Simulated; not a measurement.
# What HF and B3LYP cost for C5H12S

C5H12S (SMILES CCCCCS) has 18 atoms, and is taken here as neutral and with spin multiplicity 3, which need not be its ground state. A run at the B3LYP/6-31G* level (118 basis functions) finished in 50 s, on 1 thread of an Arm Neoverse V1. Every run below took under a minute.

Neighbour distances: C–S 1.81 Å, C–C 1.52 Å, S–H 1.34 Å, C–H 1.09 to 1.10 Å. Single points, computed with an electronic-structure code. Settings: unrestricted. Hardware for each run: 1 thread of an Arm Neoverse V1.

| Method | Basis | Energy (hartree) | Wall time |
| --- | --- | --- | --- |
| HF | 3-21G (82 functions) | −590.58291 | 11 s |
| B3LYP | 6-31G* (118 functions) | −595.75309 | 50 s |

No cost ratio is given, since the runs differ in settings.

The B3LYP/6-31G* run was launched with `dft run job.yaml --threads 1 --pin off --max-ram 3480MiB --events-out events.jsonl --progress --plain --runs-dir runs`.

Each time is the wall time of a single run on a shared host, where other jobs can slow it. The times of the program are those of a development build of December 2026. Unless noted, its times include a search for a lower state from other starts. The results hold for the settings shown, and need not be converged.
